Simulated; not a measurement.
# The cost of calculations on CH4GeO2

CH4GeO2 has 8 atoms, and is taken here with a charge of −1 and with spin multiplicity 2. A run at the ωB97X/def2-SVP level (94 basis functions) needed 1.9 min, on 2 threads of an Arm Neoverse V1. Every run below took under five minutes.

Neighbour distances: Ge–C 2.10 Å, C–O 1.26 to 1.41 Å, Ge–H 1.61 Å, O–H 1.02 Å. The geometry need not be a minimum. Single point with forces, computed with an electronic-structure code. Settings: def2-SVP (94 functions); unrestricted. ωB97X took 1.9 min on 2 threads of an Arm Neoverse V1. Result: energy −2267.47730 hartree.

Another geometry was used too. Neighbour distances: Ge–C 2.04 Å, C–O 1.27 to 1.30 Å, Ge–H 1.49 to 1.60 Å, O–H 0.93 Å. The geometry need not be a minimum. Single point, computed with an electronic-structure code. Settings: aug-cc-pVTZ (289 functions); unrestricted. PBE-D3(BJ)-ATM took 75 s on 2 threads of an Arm Neoverse V1. Result: energy −2267.54415 hartree.

The ωB97X/def2-SVP run was launched with `dft run in.yaml --threads 2 --pin off --events-out ev --progress --plain --max-ram 4352MiB`.

Times are wall-clock times, each measured once on a shared host, where other jobs can slow it. The times of the program are those of a development build of December 2026. Unless noted, its times include a search for a lower state from other starts. Results belong to these settings; their convergence is not shown here.
